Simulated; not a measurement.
# CH4LiMgO: results and run times by method

CH4LiMgO has 8 atoms, and is taken here with a charge of +1 and with spin multiplicity 1. A run at the CCSD(T)/def2-TZVPP level (169 basis functions) needed 60 s, on 2 threads of an Arm Neoverse V2. Every run below took under five minutes.

Neighbour distances include: Mg–C 2.09 Å, C–O 1.27 Å, Mg–H 1.79 Å, O–H 0.98 Å. No bond of normal length joins CH2LiMgO and H2, which come within 2.27 Å. Single points, computed with an electronic-structure code. Settings: def2-TZVPP (169 functions). Hardware for each run: 2 threads of an Arm Neoverse V2.

| Method | Energy (hartree) | Correlation energy (hartree) | HOMO–LUMO gap (eV) | Wall time | Notes |
| --- | --- | --- | --- | --- | --- |
| PBE-D4 | −322.75115 | – | – | 2.0 s |  |
| r²SCAN-D4 | −322.93489 | – | – | 3.9 s |  |
| B3LYP-D4 | −323.07283 | – | – | 2.9 s |  |
| PBE0-D4 | −322.76998 | – | 3.16 | 2.3 s |  |
| ωB97M-V | −322.95914 | – | – | 9.0 s |  |
| CCSD(T) | −322.54119 | −0.71261 | – | 60 s | 3 frozen orbitals |

At the same numerical settings on the same kind of machine, r²SCAN-D4 took about 1.9 times as long as PBE-D4, ωB97M-V about 4.4 times and CCSD(T) about 29 times.

The CCSD(T) run was launched with `dft run in.yaml --threads 2 --pin off --events-out ev --progress --plain --max-ram 4352MiB`.

Each time is the wall time of a single run on a shared host, where other jobs can slow it. The times of the program are those of a development build of December 2026. Unless noted, its times include a search for a lower state from other starts. The results hold for the settings shown, and need not be converged.
